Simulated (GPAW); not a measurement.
# The cost of calculations on Ti4Rh4

The system is a slab of composition Ti4Rh4. A run at the r²SCAN level (8 atoms, 9×9×1 k mesh) needed 26 min in GPAW, on 1 thread of an Arm Neoverse V1.

Cell: 8 atoms, edges of 2.988, 2.988 and 26.725 Å, angles of 90°. Single points with forces, run with GPAW 26.7.0. Settings: plane waves to 450 eV with PAW; a 9×9×1 k mesh; no spin polarisation. Each run used 1 thread of an Arm Neoverse V1.

| Method | Gap (eV) | Largest force (eV/Å) | Wall time |
| --- | --- | --- | --- |
| PBE | none | 1.633 | 9.7 min |
| r²SCAN | none | 1.758 | 26 min |

With matching settings and hardware, r²SCAN took about 2.7 times as long as PBE. The forces show that the atoms are well away from equilibrium.

The r²SCAN run was launched with `OMP_NUM_THREADS=1 python run.py`.

Each time is the wall time of a single run on a shared host, where other jobs can slow it. The results hold for the settings shown, and need not be converged.
